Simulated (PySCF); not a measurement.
# What revPBE and PBE0 cost for C2N2Pb

C2N2Pb has 5 atoms, and is taken here with a charge of +2 and with spin multiplicity 1. A run at the PBE0 level (82 basis functions) finished in 2.0 s in PySCF, on 2 threads of an Arm Neoverse V2, building on an earlier run. Every run below took under ten seconds.

Neighbour distances: Pb–N 2.43 Å, C–N 1.19 Å. Single points with forces, run with PySCF 2.14.0. Settings: Pb def2-SVP with ECP60, N def2-SVP, C def2-SVP (82 functions); density fitting; started from an earlier run. Hardware for each run: 2 threads of an Arm Neoverse V2.

| Method | Energy (hartree) | HOMO–LUMO gap (eV) | Wall time |
| --- | --- | --- | --- |
| revPBE | −377.49859 | 0.47 | 2.0 s |
| r²SCAN | −377.40647 | 0.51 | 3.1 s |
| PBE0 | −377.17375 | 1.15 | 2.0 s |
| TPSSh | −377.37401 | 0.77 | 3.0 s |

No ratio to revPBE is drawn for r²SCAN, PBE0 or TPSSh, because of a start from an earlier run.

The PBE0 run was launched with `OMP_NUM_THREADS=2 python run.py`.

Times are wall-clock times, each measured once on a shared host, where other jobs can slow it. The results hold for the settings shown, and need not be converged.
